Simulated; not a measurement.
# TaCu2 at 2 levels of theory: results, times and hardware

The system is a crystal of composition TaCu2. A run at the r²SCAN level (6 atoms, 12×12×4 k mesh) needed 29 s, on 1 thread of an Intel Xeon 6975P-C (Granite Rapids). Every run below took under five minutes.

Cell: 6 atoms, space group P4/nmm, edges of 2.797, 2.797 and 10.859 Å, angles of 90°, 14.16 Å³ per atom. Single points with forces and stress, run with an electronic-structure code. Settings: a 12×12×4 k mesh; no spin polarisation. Each run used 1 thread of an Intel Xeon 6975P-C (Granite Rapids).
- PBE (plane waves to 420 eV with PAW; also bands on a path, DOS, Bader charges, populations and fields on a grid): 72 s; no gap, pressure 0.0 GPa, largest force 0.000 eV/Å
- r²SCAN (plane waves to 500 eV with PAW): 29 s; no gap, pressure −4.8 GPa, largest force 0.096 eV/Å

No ratio is drawn from the two times, since the runs differ in settings.

The r²SCAN run was launched with `dft run input.yaml --threads 1 --pin off --max-ram 2560MiB --backend cpu --events-out ev --progress --plain --runs-dir out`.

Times are wall-clock times, each measured once on a shared host, where other jobs can slow it. The program was a development build of December 2026, and later builds may differ in speed. The results hold for the settings shown, and need not be converged.
